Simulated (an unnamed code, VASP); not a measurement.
RhI3 at 2 levels of theory: results, times and hardware

The system is a crystal of composition RhI3. A relaxation of cell and atoms at the r²SCAN+rVV10 level (4 atoms, 6×6×6 k mesh) took 13 min in VASP, with 1 MPI rank on an AMD EPYC (Zen 5).

Starting cell: 4 atoms, space group Fm-3m, edges of 5.238 Å, angles of 60°, 25.41 Å³ per atom. Relaxation of cell and atoms, computed with VASP 6.6.1. Settings: plane waves to 550 eV with PAW (I, Rh_pv); a 6×6×6 k mesh; no spin polarisation. r²SCAN+rVV10 took 13 min with 1 MPI rank on an AMD EPYC (Zen 5). Result: relaxed volume 27.31 Å³/atom, no gap.

The time of r²SCAN+rVV10 includes a first relaxation with PBE, which took 3.3 min.

Starting cell: 4 atoms, space group Fm-3m, edges of 5.810 Å, angles of 60°, 34.67 Å³ per atom. Relaxation of cell and atoms, computed with the unnamed code. Further output: fields on a grid. Settings: plane waves to 420 eV with PAW; a 4×4×4 k mesh; no spin polarisation; PBEsol. Result: relaxed volume 25.41 Å³/atom, no gap.

Each step of the r²SCAN+rVV10 run was launched with:
    mpirun -np 1 vasp_std > vasp.out

Each time is the wall time of a single run on a host shared with other jobs, which makes it rough. The unnamed code was a development build of December 2026. The results hold for the settings shown, and need not be converged.
